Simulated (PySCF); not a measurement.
# What LC-ωPBE and PBE0 cost for C5H8N2

C5H8N2 (SMILES CCn1ccnc1) has 15 atoms, and is taken here as neutral and with spin multiplicity 1. An NMR calculation at the PBE0/pcSseg-1 level (159 basis functions) took 22 s in PySCF, on 1 thread of an Arm Neoverse V1. Every run below took under a minute.

Neighbour distances: C–N 1.30 to 1.44 Å, C–C 1.36 to 1.53 Å, C–H 1.07 to 1.09 Å. NMR calculations with field gradients and fields on a grid, computed with PySCF 2.14.0 (with in-house routines). Settings: density fitting.
- LC-ωPBE (6-31G-J, 116 functions): 31 s on 1 thread of an Arm Neoverse V2; mean C shielding 103.9 ppm, mean H shielding 28.85 ppm, HOMO–LUMO gap 12.53 eV
- PBE0 (pcSseg-1, 159 functions): 22 s on 1 thread of an Arm Neoverse V1; mean C shielding 94.3 ppm, mean H shielding 27.53 ppm, HOMO–LUMO gap 7.25 eV

No cost ratio is given, since the runs differ in hardware and settings.

Each time is the wall time of a single run on a host shared with other jobs, which makes it rough. Results belong to these settings; their convergence is not shown here.
